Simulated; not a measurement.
# Be6S6 at 3 levels of theory: results, times and hardware

Be6S6 has 12 atoms, and is taken here as neutral and with spin multiplicity 3, which need not be its ground state. A run at the PBE0-D4/def2-TZVP level (336 basis functions) needed 38 s, on 4 threads of an Arm Neoverse V1.

Neighbour distances: Be–S 1.95 to 2.23 Å, Be–Be 2.37 Å. Single points, run with an electronic-structure code. Settings: def2-TZVP (336 functions); unrestricted; no search from other starts. Hardware for each run: 4 threads of an Arm Neoverse V1.

| Method | Energy (hartree) | Wall time | Notes |
| --- | --- | --- | --- |
| PBE-D4 | −2477.09826 | 21 s | started from an earlier run |
| r²SCAN-D4 | −2478.07208 | 44 s | started from an earlier run |
| PBE0-D4 | −2477.31966 | 38 s |  |

No ratio to PBE-D4 is drawn for r²SCAN-D4 or PBE0-D4, because of different settings or a start from an earlier run.

The PBE0-D4 run was launched with `dft run in.yaml --threads 4 --pin off --events-out ev --progress --plain --max-ram 4787MiB`.

Times are wall-clock times, each measured once on a shared host, where other jobs can slow it. The program was a development build of December 2026, and later builds may differ in speed. The results hold for the settings shown, and need not be converged.
